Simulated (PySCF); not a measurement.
# The cost of calculations on C6H14O2

C6H14O2 (SMILES COC(C)C(C)OC) has 22 atoms, and is taken here as neutral and with spin multiplicity 1. An NMR calculation at the PBE0/pcSseg-1 level (206 basis functions) finished in 33 s in PySCF, on 1 thread of an AMD EPYC 7B13 (Zen 3). Every run below took under a minute.

Neighbour distances: C–O 1.40 to 1.42 Å, C–C 1.52 to 1.55 Å, C–H 1.09 to 1.10 Å. NMR calculations, run with PySCF 2.14.0 (with in-house routines). Settings: pcSseg-1 (206 functions); density fitting. Hardware for each run: 1 thread of an AMD EPYC 7B13 (Zen 3).

| Method | Mean C shielding (ppm) | Mean H shielding (ppm) | HOMO–LUMO gap (eV) | Wall time | Notes |
| --- | --- | --- | --- | --- | --- |
| BLYP | 124.1 | 29.20 | 6.24 | 34 s | continuum solvent, cyclohexane |
| PBE0 | 135.8 | 29.23 | 8.65 | 33 s | also field gradients |

No cost ratio is given, since the runs differ in settings.

Times are wall-clock times, each measured once on a host shared with other jobs, which makes it rough. Results belong to these settings; their convergence is not shown here.
